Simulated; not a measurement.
# The cost of calculations on C2H12BNSi2

C2H12BNSi2 (SMILES BN(CC)[SiH2][SiH3]) has 18 atoms, and is taken here as neutral and with spin multiplicity 1. A run at the CCSD(T)/def2-SVP level (152 basis functions) needed 25 s, on 4 threads of an Arm Neoverse V2. Every run below took under a minute.

Neighbour distances include: Si–Si 2.35 Å, Si–N 1.76 Å, C–N 1.47 Å, B–N 1.40 Å. Single points, computed with an electronic-structure code. Hardware for each run: 4 threads of an Arm Neoverse V2.

| Method | Basis | Energy (hartree) | Correlation energy (hartree) | HOMO–LUMO gap (eV) | Dipole (D) | Wall time | Notes |
| --- | --- | --- | --- | --- | --- | --- | --- |
| BLYP-D4 | def2-TZVPP (376 functions) | −742.06398 | – | 5.19 | – | 5.5 s |  |
| revPBE-D4 | def2-TZVPP (376 functions) | −742.00061 | – | 5.23 | – | 5.5 s |  |
| B97M-V | def2-TZVPP (376 functions) | −741.99133 | – | 5.68 | – | 20 s |  |
| r²SCAN-D4 | def2-TZVPP (376 functions) | −741.98034 | – | 5.70 | 1.54 | 11 s | also forces |
| HSE06-D4 | def2-TZVPP (376 functions) | −741.67157 | – | 6.45 | – | 7.5 s |  |
| PBE0-D4 | def2-TZVPP (376 functions) | −741.69639 | – | 7.22 | – | 7.5 s |  |
| ωB97X-V | def2-TZVPP (376 functions) | −742.00197 | – | 11.56 | – | 17 s |  |
| B2PLYP | def2-TZVPP (376 functions) | −741.73764 | – | – | – | 15 s | 14 frozen orbitals |
| MP2 | def2-TZVPP (376 functions) | −740.76503 | −0.92027 | – | – | 9.5 s | 14 frozen orbitals |
| RPA@PBE | def2-TZVPP (376 functions) | −741.41249 | −1.64329 | – | – | 13 s | 14 frozen orbitals |
| CCSD(T) | def2-SVP (152 functions) | −740.32402 | −0.86273 | – | – | 25 s | 14 frozen orbitals |

With matching settings and hardware, B2PLYP/def2-TZVPP took about 2.6 times as long as BLYP-D4/def2-TZVPP, MP2/def2-TZVPP about 1.7 times and RPA@PBE/def2-TZVPP about 2.3 times. No ratio to BLYP-D4/def2-TZVPP is drawn for r²SCAN-D4/def2-TZVPP or CCSD(T)/def2-SVP, since the runs differ in settings.

The CCSD(T)/def2-SVP run was launched with `dft run in.yaml --threads 4 --pin off --events-out ev --progress --plain --max-ram 11315MiB`.

Each time is the wall time of a single run on a shared host, where other jobs can slow it. The program was a development build of December 2026, and later builds may differ in speed. Unless noted, its times include a search for a lower state from other starts. Results belong to these settings; their convergence is not shown here.
